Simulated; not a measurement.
# The cost of calculations on CCl2Li

CCl2Li has 4 atoms, and is taken here with a charge of +1 and with spin multiplicity 1. A run at the r²SCAN-D4/def2-SVP level (59 basis functions) took 2.3 s, on 1 thread of an Intel Xeon at 2.5 GHz (Skylake/Cascade Lake). Every run below took under ten seconds.

Neighbour distances: C–Cl 1.63 to 1.68 Å, Li–Cl 2.41 Å, Li–C 2.06 Å. Single points, computed with an electronic-structure code. Each run used 1 thread of an Intel Xeon at 2.5 GHz (Skylake/Cascade Lake).

| Method | Basis | Energy (hartree) | Wall time | Notes |
| --- | --- | --- | --- | --- |
| r²SCAN-D4 | def2-SVP (59 functions) | −965.31217 | 2.3 s | no search from other starts |
| HF | STO-3G (28 functions) | −953.62051 | 0.41 s |  |

No cost ratio is given, since the runs differ in settings.

The r²SCAN-D4/def2-SVP run was launched with `dft run input.yaml --threads 1 --pin off --max-ram 2610MiB --events-out events.jsonl --progress --plain --runs-dir runs`.

Times are wall-clock times, each measured once on a shared host, where other jobs can slow it. The program was a development build of December 2026, and later builds may differ in speed. Unless noted, its times include a search for a lower state from other starts. The results hold for the settings shown, and need not be converged.
